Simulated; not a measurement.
# C6H6BrF at 3 levels of theory: results, times and hardware

C6H6BrF (SMILES FC1=CC(Br)=CCC1) has 14 atoms, and is taken here as neutral and with spin multiplicity 1. A run at the CCSD(T)/def2-SVP level (160 basis functions) finished in 2.5 min, on 2 threads of an Intel Xeon at 2.5 GHz (Skylake/Cascade Lake). Every run below took under five minutes.

Neighbour distances: C–Br 1.89 Å, C–F 1.33 Å, C–C 1.34 to 1.53 Å, C–H 1.09 to 1.11 Å. Single points, run with an electronic-structure code. Each one ran with 2 threads of an Intel Xeon at 2.5 GHz (Skylake/Cascade Lake).

| Method | Basis | Energy (hartree) | Correlation energy (hartree) | Wall time | Notes |
| --- | --- | --- | --- | --- | --- |
| MP2 | def2-TZVPP (349 functions) | −2904.13016 | −1.48542 | 54 s | 16 frozen orbitals |
| CCSD(T) | def2-SVP (160 functions) | −2903.25046 | −1.29929 | 2.5 min | 16 frozen orbitals |

No cost ratio is given, since the runs differ in settings.

Another geometry was used too. Neighbour distances: C–Br 1.91 Å, C–F 1.35 Å, C–C 1.33 to 1.53 Å, C–H 1.08 to 1.10 Å. Single point, computed with an electronic-structure code. Settings: def2-SVP (160 functions); no search from other starts. r²SCAN-D4 took 8.7 s on 2 threads of an Intel Xeon at 2.5 GHz (Skylake/Cascade Lake). Result: energy −2905.47066 hartree, HOMO–LUMO gap 3.70 eV.

The CCSD(T)/def2-SVP run was launched with `dft run input.yaml --threads 2 --pin off --max-ram 5220MiB --events-out events.jsonl --progress --plain --runs-dir runs`.

Each time is the wall time of a single run on a shared host, where other jobs can slow it. The program was a development build of December 2026, and later builds may differ in speed. Unless noted, its times include a search for a lower state from other starts. The results hold for the settings shown, and need not be converged.
